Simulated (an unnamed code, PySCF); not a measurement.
# C6H3Cl2F: results and run times by method

C6H3Cl2F (SMILES C=C1C(=CCl)C(Cl)=C1F) has 12 atoms, and is taken here as neutral and with spin multiplicity 1. A run at the CCSD(T)/def2-SVP level (149 basis functions) needed 45 s in the unnamed code, on 4 threads of an Arm Neoverse V1.

Neighbour distances: C–Cl 1.69 to 1.72 Å, C–F 1.33 Å, C–C 1.32 to 1.50 Å, C–H 1.08 Å. NMR calculations, computed with PySCF 2.14.0 (with in-house routines). Settings: density fitting. Each one ran with 1 thread of an Arm Neoverse V1.

| Method | Basis | Mean C shielding (ppm) | Mean H shielding (ppm) | HOMO–LUMO gap (eV) | Notes |
| --- | --- | --- | --- | --- | --- |
| LDA | cc-pVDZ (149 functions) | 66.5 | 25.91 | 3.54 | continuum solvent, chloroform; also field gradients and a triplet excitation |
| OPBE | 6-311G** (196 functions) | 65.8 | 26.40 | 3.67 | continuum solvent, methanol |
| PBE0 | pcSseg-1 (182 functions) | 52.2 | 26.27 | 5.45 | also field gradients |

No ratio to LDA/cc-pVDZ is drawn for PBE0/pcSseg-1, since the runs differ in settings.

Another geometry was used too. Neighbour distances: C–Cl 1.69 to 1.73 Å, C–F 1.31 Å, C–C 1.34 to 1.50 Å, C–H 1.09 Å. Single points, computed with the unnamed code. Each run used 4 threads of an Arm Neoverse V1.

| Method | Basis | Energy (hartree) | Correlation energy (hartree) | Wall time | Notes |
| --- | --- | --- | --- | --- | --- |
| MP2 | def2-TZVPP (343 functions) | −1248.97864 | −1.55096 | 17 s | 17 frozen orbitals |
| CCSD(T) | def2-SVP (149 functions) | −1248.05033 | −1.32202 | 45 s | 17 frozen orbitals |

No cost ratio is given, since the runs differ in settings.

Another geometry was used too. Neighbour distances: C–Cl 1.69 to 1.71 Å, C–F 1.32 Å, C–C 1.32 to 1.50 Å, C–H 1.08 Å. Single point, computed with the unnamed code. Settings: def2-SVP (149 functions); no search from other starts. r²SCAN-D4 took 2.5 s on 4 threads of an Arm Neoverse V1. Result: energy −1249.81605 hartree.

The CCSD(T)/def2-SVP run was launched with `dft run input.yaml --threads 4 --pin off --max-ram 7830MiB --events-out events.jsonl --progress --plain --runs-dir runs`.

Times are wall-clock times, each measured once on a shared host, where other jobs can slow it. The unnamed code was a development build of December 2026, and later builds may differ in speed. Unless noted, its times include a search for a lower state from other starts. The results hold for the settings shown, and need not be converged.
